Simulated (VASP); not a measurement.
# The cost of calculations on Ir2Pt2

The system is a slab of composition Ir2Pt2. A run at the r²SCAN level (4 atoms, 7×7×1 k mesh) needed 80 s in VASP, with 1 MPI rank on an Intel Xeon 6975P-C (Granite Rapids). Every run below took under five minutes.

Cell: 4 atoms, edges of 2.785, 2.785 and 14.750 Å, angles of 90°, 90° and 120°. Single point with forces, stress and fields on a grid, run with VASP 6.6.1. Settings: plane waves to 440 eV with PAW (Ir, Pt); a 7×7×1 k mesh; no spin polarisation. r²SCAN took 80 s with 1 MPI rank on an Intel Xeon 6975P-C (Granite Rapids). Result: no gap, largest force 0.829 eV/Å.

The forces show that the atoms are well away from equilibrium. The time of r²SCAN includes a first step with PBE, which took 23 s.

Another structure of this composition: 4 atoms, edges of 2.785, 2.785 and 22.750 Å, angles of 90°, 90° and 60°. Single point with forces and stress, computed with VASP 6.6.1. Settings: plane waves to 520 eV with PAW (Ir, Pt); a 7×7×1 k mesh; no spin polarisation. PBEsol took 2.5 min with 1 MPI rank on an Intel Xeon Platinum 8488C (Sapphire Rapids). Result: no gap, largest force 1.017 eV/Å.

The forces show that the atoms are well away from equilibrium.

Each step of the r²SCAN run was launched with `mpirun -np 1 vasp_std > vasp.out`.

Each time is the wall time of a single run on a shared host, where other jobs can slow it. Results belong to these settings; their convergence is not shown here.
